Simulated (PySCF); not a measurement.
# C6H9FGaN: results and run times by method

C6H9FGaN (SMILES FCc1cccc[n+]1[GaH3-]) has 18 atoms, and is taken here as neutral and with spin multiplicity 1. An NMR calculation at the PBE0/pcSseg-1 level (222 basis functions) needed 84 s in PySCF, on 1 thread of an Arm Neoverse N1.

Neighbour distances include: Ga–N 2.13 Å, C–F 1.37 Å, C–N 1.34 Å, C–C 1.39 to 1.50 Å. NMR calculations, computed with PySCF 2.14.0 (with in-house routines). Settings: pcSseg-1 (222 functions); density fitting. Hardware for each run: 1 thread of an Arm Neoverse N1.

| Method | Mean C shielding (ppm) | Mean H shielding (ppm) | HOMO–LUMO gap (eV) | Wall time | Notes |
| --- | --- | --- | --- | --- | --- |
| KT2 | 58.5 | 24.81 | 3.54 | 99 s |  |
| PBE0 | 50.4 | 24.81 | 5.49 | 84 s | also field gradients |

No cost ratio is given, since the runs differ in settings.

Times are wall-clock times, each measured once on a host shared with other jobs, which makes it rough. Results belong to these settings; their convergence is not shown here.
